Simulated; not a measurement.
# C4H7Li: results and run times by method

C4H7Li has 12 atoms, and is taken here as neutral and with spin multiplicity 1. A run at the r²SCAN-D4/def2-SVP level (100 basis functions) took 2.3 s, on 2 threads of an Arm Neoverse V2. Every run below took under ten seconds.

Neighbour distances: C–C 1.50 to 1.51 Å, Li–C 1.91 to 2.52 Å, C–H 1.08 to 1.10 Å. Single points, run with an electronic-structure code. Each one ran with 2 threads of an Arm Neoverse V2.

| Method | Basis | Energy (hartree) | Wall time | Notes |
| --- | --- | --- | --- | --- |
| r²SCAN-D4 | def2-SVP (100 functions) | −163.85675 | 2.3 s | no search from other starts |
| HF | STO-3G (32 functions) | −160.93587 | 0.12 s |  |

No ratio is drawn from the two times, since the runs differ in settings.

The r²SCAN-D4/def2-SVP run was launched with `dft run input.yaml --threads 2 --pin off --max-ram 4350MiB --events-out events.jsonl --progress --plain --runs-dir runs`.

Each time is the wall time of a single run on a host shared with other jobs, which makes it rough. The program was a development build of December 2026, and later builds may differ in speed. Unless noted, its times include a search for a lower state from other starts. The results hold for the settings shown, and need not be converged.
